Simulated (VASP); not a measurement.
# MgB2 (P6/mmm) in VASP: a series of runs

The runs below take MgB2 through phonons, elastic constants, work function, with PBE, PBEsol.

All numbers are computed with VASP 6.6.1; they aren't measurements. Logs are shortened: lines on timing, memory, paths and dates and some standing lists are left out, and cuts for length are marked.

## Step 1: The crystal as given

It takes space group P6/mmm (No. 191, hexagonal). The conventional cell has a = 3.085 Å, b = 3.085 Å, c = 3.523 Å, α = 90.00°, β = 90.00°, γ = 120.00°. Mg (site symmetry 6/mmm) has 12 B at 2.51 Å as nearest neighbours. B (site symmetry -6m2) is surrounded by 3 B at 1.78 Å.

## Step 2: Phonons, PBE

INCAR reads:

```
SYSTEM = MgB2
PREC     = Accurate       ! precision mode
ENCUT    = 520            ! plane-wave cutoff, eV
EDIFF    = 1E-8           ! SCF threshold, eV
ISMEAR   = -1             ! smearing method
SIGMA    = 0.05           ! smearing width, eV
LREAL    = .FALSE.        ! projectors in reciprocal space
LASPH    = .TRUE.         ! aspherical terms in the spheres
NELM     = 100            ! most SCF steps
ALGO     = Normal         ! electronic algorithm
ISIF     = 2              ! what is computed and relaxed
LWAVE    = .FALSE.        ! write WAVECAR
LCHARG   = .FALSE.        ! write CHGCAR
GGA      = PE             ! functional
NBANDS   = 11             ! bands
IBRION   = 8              ! ionic algorithm
NSW      = 1              ! ionic steps
```

KPOINTS reads:

```
Automatic mesh
0
G
  7 7 6
  0 0 0
```

POSCAR reads:

```
MgB2
1.0
    3.0850000000      0.0000000000      0.0000000000
   -1.5425000000      2.6716883707      0.0000000000
    0.0000000000      0.0000000000      3.5230000000
Mg B
1 2
Direct
    0.0000000000      0.0000000000      0.0000000000
    0.6666666667      0.3333333333      0.5000000000
    0.3333333333      0.6666666667      0.5000000000
```

Potentials or basis: VASP PAW PBE potentials, release 64 (Mg, B).

Started as:

```bash
> cat potpaw_PBE.64/Mg/POTCAR potpaw_PBE.64/B/POTCAR > POTCAR
> mpirun -np 1 vasp_std > vasp.out
```

OUTCAR:

```text
SYSTEM = MgB2
   PREC = Accurate
   ENCUT = 520
   EDIFF = 1E-8
   ISMEAR = -1
   LREAL = .FALSE.
   LASPH = .TRUE.
   NELM = 100
   ISIF = 2
   GGA = PE
   IBRION = 8
   NSW = 1

 ion  position               nearest neighbor table
   1  0.000  0.000  0.000-   2 2.51   3 2.51   2 2.51   3 2.51   2 2.51   2 2.51   3 2.51   3 2.51
                             2 2.51   2 2.51   3 2.51   3 2.51
   2  0.667  0.333  0.500-   3 1.78   3 1.78   3 1.78   1 2.51   1 2.51   1 2.51   1 2.51   1 2.51
                             1 2.51
   3  0.333  0.667  0.500-   2 1.78   2 1.78   2 1.78   1 2.51   1 2.51   1 2.51   1 2.51   1 2.51
                             1 2.51

  LATTYP: Found a hexagonal cell.
 ALAT       =     3.0850000000
 C/A-ratio  =     1.1419773096

  Lattice vectors:

 A1 = (   3.0850000000,   0.0000000000,   0.0000000000)
 A2 = (  -1.5425000000,   2.6716883707,   0.0000000000)
 A3 = (   0.0000000000,   0.0000000000,   3.5230000000)

Analysis of symmetry for initial positions (statically):
=====================================================================
 Subroutine PRICEL returns:
 Original cell was already a primitive cell.

 Routine SETGRP: Setting up the symmetry group for a
 hexagonal supercell.

 Subroutine GETGRP returns: Found 24 space group operations
 (whereof 24 operations were pure point group operations)
 out of a pool of 24 trial point group operations.

The static configuration has the point symmetry D_6h.

Analysis of symmetry for dynamics (positions and initial velocities):
=====================================================================
 Subroutine PRICEL returns:
 Original cell was already a primitive cell.

 Routine SETGRP: Setting up the symmetry group for a
 hexagonal supercell.

 Subroutine GETGRP returns: Found 24 space group operations
 (whereof 24 operations were pure point group operations)
 out of a pool of 24 trial point group operations.

The dynamic configuration has the point symmetry D_6h.

 Subroutine INISYM returns: Found 24 space group operations
 (whereof 24 operations are pure point group operations),
 and found     1 'primitive' translations

----------------------------------------------------------------------------------------

                                     Primitive cell

  volume of cell :      29.0371

  direct lattice vectors                    reciprocal lattice vectors
     3.085000000  0.000000000  0.000000000     0.324149109  0.187147575  0.000000000
    -1.542500000  2.671688371  0.000000000     0.000000000  0.374295150  0.000000000
     0.000000000  0.000000000  3.523000000     0.000000000  0.000000000  0.283848992

  length of vectors
     3.085000000  3.085000000  3.523000000     0.374295150  0.374295150  0.283848992

  position of ions in fractional coordinates (direct lattice)
     0.000000000  0.000000000  0.000000000
     0.666666667  0.333333333  0.500000000
     0.333333333  0.666666667  0.500000000

  ion indices of the primitive-cell ions
   primitive index   ion index
                 1           1
                 2           2
                 3           3

----------------------------------------------------------------------------------------

 KPOINTS: Automatic mesh

Automatic generation of k-mesh.
[... 105 lines left out ...]

 number of electron       8.0000000 magnetization

 Free energy of the ion-electron system (eV)
  ---------------------------------------------------
  ext. energy  EPLUGINS =         0.00000000
  ---------------------------------------------------
  free energy    TOTEN  =       -15.33028992 eV

  energy without entropy =      -15.32290362  energy(sigma->0) =      -15.32659677

 E-fermi :   5.1038     XC(G=0): -10.9132

 val. band max:        5.0902278926   @ k =   0.4286   0.0000   0.0000
 cond. band min:       5.1313688520   @ k =   0.1429  -0.0000   0.3333
 fundamental gap:      0.0411409593
 Fermi energy:         5.1037963025

 k-point     1 :       0.0000    0.0000    0.0000
  band No.  band energies     occupation
      1      -7.1667      2.00000
      2       2.3217      2.00000
      3       5.5948      0.00011
      4       5.5948      0.00011
      5       6.9245      0.00000
      6      11.5391      0.00000
      7      11.5391      0.00000
      8      13.3280      0.00000
      9      15.1784      0.00000
     10      17.8985      0.00000
     11      21.4199      0.00000
[... 309 lines left out ...]
 k-point    24 :       0.2857    0.2857    0.3333
  band No.  band energies     occupation
      1      -2.4704      2.00000
      2      -0.6205      2.00000
      3       0.4045      2.00000
      4       2.9907      2.00000
      5       5.0095      1.73671
      6       9.9784      0.00000
      7      15.1313      0.00000
      8      15.6259      0.00000
      9      16.3743      0.00000
     10      18.3263      0.00000
     11      19.7099      0.00000

 [... further k-points ...]
[... 5 lines left out ...]
  --------------------------------------------------------------------------------------
  -------------------------------------------------------------------------------------
  Total       -0.3856797     -0.3856797      0.0275364      0.0000000      0.0000000      0.0000000
  in kB      -21.2805927    -21.2805927      1.5193706      0.0000000      0.0000000      0.0000000
  external PRESSURE =     -13.6806049 kB  Pullay stress =       0.0000000 kB

 VOLUME and BASIS-vectors are now :
 -----------------------------------------------------------------------------
  energy-cutoff  :      520.00
  volume of cell :       29.04
      direct lattice vectors                 reciprocal lattice vectors
     3.085000000  0.000000000  0.000000000     0.324149109  0.187147575  0.000000000
    -1.542500000  2.671688371  0.000000000     0.000000000  0.374295150  0.000000000
     0.000000000  0.000000000  3.523000000     0.000000000  0.000000000  0.283848992

 POSITION                                       TOTAL-FORCE (eV/Angst)
 -----------------------------------------------------------------------------------
      0.00000      0.00000      0.00000         0.000000      0.000000      0.000000
      1.54250      0.89056      1.76150        -0.000000     -0.000000     -0.000000
     -0.00000      1.78113      1.76150        -0.000000      0.000000      0.000000
 -----------------------------------------------------------------------------------
    total drift:                                0.000000     -0.000000      0.000000

  FREE ENERGIE OF THE ION-ELECTRON SYSTEM (eV)
  ---------------------------------------------------
  free  energy   TOTEN  =       -15.3302899204 eV

  energy  without entropy=      -15.3229036242  energy(sigma->0) =      -15.32659677

[... ionic steps 2 to 3 ...]

--------------------------------------- Ionic step        4  -------------------------------------------

------------------------ aborting loop because EDIFF is reached ----------------------------------------
[... 11 lines left out ...]
[... ionic steps 8 to 8 ...]

--------------------------------------- Ionic step        9  -------------------------------------------

 Free energy of the ion-electron system (eV)
  ---------------------------------------------------
  ---------------------------------------------------
  free energy    TOTEN  =        -0.04186090 eV

  energy without entropy =       -0.04186090

------------------------ aborting loop because EDIFF is reached ----------------------------------------

 INTERNAL STRAIN TENSOR  FOR ION    2  DIRECTION 3   (eV/Angst):
 -----------------------------------------------------------------------------
     0.00279  0.00000  0.00000
     0.00000  0.00279  0.00000
     0.00000  0.00000 -0.00770

 INTERNAL STRAIN TENSOR FOR ION    3 for displacements in x,y,z  (eV/Angst):
          X           Y           Z          XY          YZ          ZX
  --------------------------------------------------------------------------------
  x     0.00000    -0.00000     0.00000    -3.89525     0.00000     0.00000
  y    -3.89525     3.89525     0.00000     0.00000     0.00000     0.00000
  z     0.00000     0.00000     0.00000     0.00000    -0.00000     0.00000

 SECOND DERIVATIVES (NOT SYMMETRIZED)
 ------------------------------------
               1X          1Y          1Z          2X          2Y          2Z          3X          3Y          3Z
  1X    -4.570950    0.000000    0.000000    2.285475    0.000000    0.000000    2.285475    0.000000    0.000000
  1Y     0.000000   -4.570950    0.000000    0.000000    2.285475    0.000000    0.000000    2.285475    0.000000
  1Z     0.000000   -0.000000   -6.724957    0.000000    0.000000    3.362479    0.000000    0.000000    3.362479
  2X     2.282374   -0.000000    0.000000   -6.484752   -0.000000    0.000000    4.202377    0.000000    0.000000
  2Y     0.000000    2.282374    0.000000    0.000000   -6.484752    0.000000    0.000000    4.202377    0.000000
  2Z     0.000000    0.000000    3.361996    0.000000   -0.000000  -10.806564    0.000000    0.000000    7.444568
  3X     2.282374   -0.000000    0.000000    4.202377    0.000000    0.000000   -6.484752   -0.000000    0.000000
  3Y     0.000000    2.282374    0.000000    0.000000    4.202377    0.000000    0.000000   -6.484752    0.000000
  3Z     0.000000    0.000000    3.361996    0.000000    0.000000    7.444568    0.000000   -0.000000  -10.806564

 Eigenvectors and eigenvalues of the dynamical matrix
 ----------------------------------------------------

   1 f  =   20.312468 THz   127.627004 2PiTHz  677.551017 cm-1    84.005582 meV
             X         Y         Z           dx          dy          dz
      0.000000  0.000000  0.000000     0.000000    0.000000    0.000000
      1.542500  0.890563  1.761500     0.000000    0.000000   -0.707107
     -0.000000  1.781126  1.761500    -0.000000   -0.000000    0.707107
[... 43 lines left out ...]
   9 f/i=    0.003347 THz     0.021029 2PiTHz    0.111637 cm-1     0.013841 meV
             X         Y         Z           dx          dy          dz
      0.000000  0.000000  0.000000     0.713286   -0.141754    0.000000
      1.542500  0.890563  1.761500     0.476040   -0.094605    0.000000
     -0.000000  1.781126  1.761500     0.476040   -0.094605    0.000000

--------------------------------------------------------------------------------------------------------

 ELASTIC MODULI CONTR FROM IONIC RELAXATION (kBar)
 Direction    XX          YY          ZZ          XY          YZ          ZX
 --------------------------------------------------------------------------------
 XX        -156.6741    156.6741      0.0000      0.0000      0.0000      0.0000
 YY         156.6741   -156.6741      0.0000     -0.0000     -0.0000      0.0000
 ZZ           0.0000      0.0000      0.0000      0.0000      0.0000      0.0000
 XY           0.0000     -0.0000      0.0000   -156.6741      0.0000      0.0000
 YZ           0.0000     -0.0000      0.0000      0.0000     -0.0000      0.0000
 ZX           0.0000      0.0000      0.0000      0.0000      0.0000      0.0000
 --------------------------------------------------------------------------------
```

It took 3.8 min on 1 thread of AMD EPYC 7R13, shared host; peak memory 0.2 GiB.

Results:

```yaml
Highest_phonon_frequency_at_Γ_LO-TO_splitting_left_out: 678 cm⁻¹
```

Phonon frequencies in cm⁻¹ (negative: imaginary):
```tsv
q point	frequencies
(0.000, 0.000, 0.000)	0 0 0 329 329 400 518 518 678
```

Caveat: the atoms weren't relaxed first, which shifts response properties.

## Step 3: Elastic constants, PBEsol

INCAR reads:

```
PREC     = Accurate       # precision mode
ENCUT    = 600            # plane-wave cutoff, eV
EDIFF    = 1E-8           # SCF threshold, eV
ISMEAR   = -1             # smearing method
SIGMA    = 0.05           # smearing width, eV
LREAL    = F              # projectors in reciprocal space
LASPH    = T              # aspherical terms in the spheres
NELM     = 100            # most SCF steps
ALGO     = Normal         # electronic algorithm
ISIF     = 3              # what is computed and relaxed
LWAVE    = F              # write WAVECAR
LCHARG   = F              # write CHGCAR
GGA      = PS             # functional
IBRION   = 6              # ionic algorithm
NFREE    = 2            
POTIM    = 0.015          # step
NSW      = 1              # ionic steps
```

KPOINTS reads:

```
regular mesh
0
Gamma
  8 8 6
```

POSCAR is that of step 2.

Potentials or basis: VASP PAW PBE potentials, release 64 (Mg, B).

Started as:

```bash
> cat potpaw_PBE.64/Mg/POTCAR potpaw_PBE.64/B/POTCAR > POTCAR
> mpirun -np 1 vasp_std > vasp.out
```

It took 5.3 min on 1 thread of AMD EPYC 7R13 (Zen 3), shared host; peak memory 0.2 GiB.

It converged, with:

```
Voigt bulk modulus                                      : 146 GPa
Highest phonon frequency at Γ, LO-TO splitting left out : 683 cm⁻¹
```

Phonon frequencies in cm⁻¹ (negative: imaginary):
| q point | frequencies |
| --- | --- |
| (0.000, 0.000, 0.000) | 0 0 0 331 331 392 477 477 683 |

Elastic tensor in Voigt notation (GPa, in the Cartesian axes of the cell as first typed):
```
373  80  46   0   0   0
 80 373  46   0   0   0
 46  46 224   0   0   0
  0   0   0  54   0   0
  0   0   0   0  54   0
  0   0   0   0   0 147
```

Clamped-ion elastic tensor (GPa):
```
401  52  46   0   0   0
 52 401  46   0   0   0
 46  46 224   0   0   0
  0   0   0  54   0   0
  0   0   0   0  54   0
  0   0   0   0   0 175
```

Note on the elastic constants: the pressures along x, y and z are −2.7, −2.7 and −3.7 GPa, from the first "in kB" line of OUTCAR. That line isn't among those quoted here. By the convention of its IBRION = 6 tables, VASP leaves the pressure out of the nine constants of the upper-left block (C11, C12, …, C33). The slopes of stress against strain, which give the moduli and decide stability, include it. So each of those nine had the mean of the pressures along its two axes added, and the others, such as C44, are unchanged. For a stress that isn't hydrostatic this is approximate, and the constants may still be off by about 1.1 GPa. That makes C11 373 GPa in place of 375, and the Voigt bulk modulus 146 GPa in place of 149.

Caveat: the cell is under stress, which shifts elastic constants; the PAW data sets were made with another functional, which shifts forces and pressure a little.

(Continued in part 2 of 2.)
